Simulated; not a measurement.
# How long does r²SCAN take for W2P?

The system is a crystal of composition W2P. A relaxation of cell and atoms at the r²SCAN level (3 atoms, 18×18×18 k mesh) needed 6.1 min, on 1 thread of an Arm Neoverse V2. Every run below took under ten minutes.

Starting cell: 3 atoms, space group R-3m, edges of 5.966 Å, angles of 29.3°, 15.01 Å³ per atom. Relaxation of cell and atoms, run with an electronic-structure code. Settings: plane waves to 500 eV with PAW; an 18×18×18 k mesh; no spin polarisation. r²SCAN took 6.1 min on 1 thread of an Arm Neoverse V2. Result: relaxed volume 14.99 Å³/atom, no gap.

Starting cell: 3 atoms, space group R-3m, edges of 5.992 Å, angles of 28.8°, 14.74 Å³ per atom. Relaxation of cell and atoms, run with an electronic-structure code. Settings: plane waves to 420 eV with PAW; an 18×18×18 k mesh; no spin polarisation. PBEsol took 2.9 min on 1 thread of an Arm Neoverse V1. Result: relaxed volume 14.71 Å³/atom, no gap.

The r²SCAN run was launched with `dft run input.yaml --threads 1 --pin off --max-ram 2560MiB --backend cpu --events-out ev --progress --plain --runs-dir out`.

Times are wall-clock times, each measured once on a host shared with other jobs, which makes it rough. The times of the program are those of a development build of December 2026. Results belong to these settings; their convergence is not shown here.
